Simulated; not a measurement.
How long does CCSD(T) take for C4H7FGeS?

C4H7FGeS (SMILES C=C(F)C(=S)[CH2][GeH3]) has 14 atoms, and is taken here as neutral and with spin multiplicity 1. A run at the CCSD(T)/def2-SVP level (155 basis functions) finished in 53 s, on 4 threads of an Arm Neoverse V1.

Neighbour distances include: Ge–C 2.01 Å, C–S 1.65 Å, C–F 1.35 Å, C–C 1.34 to 1.49 Å. Single points, computed with an electronic-structure code. Hardware for each run: 4 threads of an Arm Neoverse V1.

Method   Basis                       Energy (hartree)  Correlation energy (hartree)  Wall time  Notes
MP2      def2-TZVPP (343 functions)  −2729.27117       −1.32988                      16 s       19 frozen orbitals
CCSD(T)  def2-SVP (155 functions)    −2728.42031       −1.17588                      53 s       19 frozen orbitals

No ratio is drawn from the two times, since the runs differ in settings.

Another geometry was used too. Neighbour distances include: Ge–C 2.00 Å, C–S 1.64 Å, C–F 1.36 Å, C–C 1.33 to 1.47 Å. Single point, computed with an electronic-structure code. Settings: def2-SVP (155 functions); no search from other starts. r²SCAN-D4 took 2.5 s on 4 threads of an Arm Neoverse V1. Result: energy −2730.88293 hartree.

The CCSD(T)/def2-SVP run was launched with:
    dft run input.yaml --threads 4 --pin off --max-ram 7830MiB --events-out events.jsonl --progress --plain --runs-dir runs

Each time is the wall time of a single run on a shared host, where other jobs can slow it. The times of the program are those of a development build of December 2026. Unless noted, its times include a search for a lower state from other starts. Results belong to these settings; their convergence is not shown here.
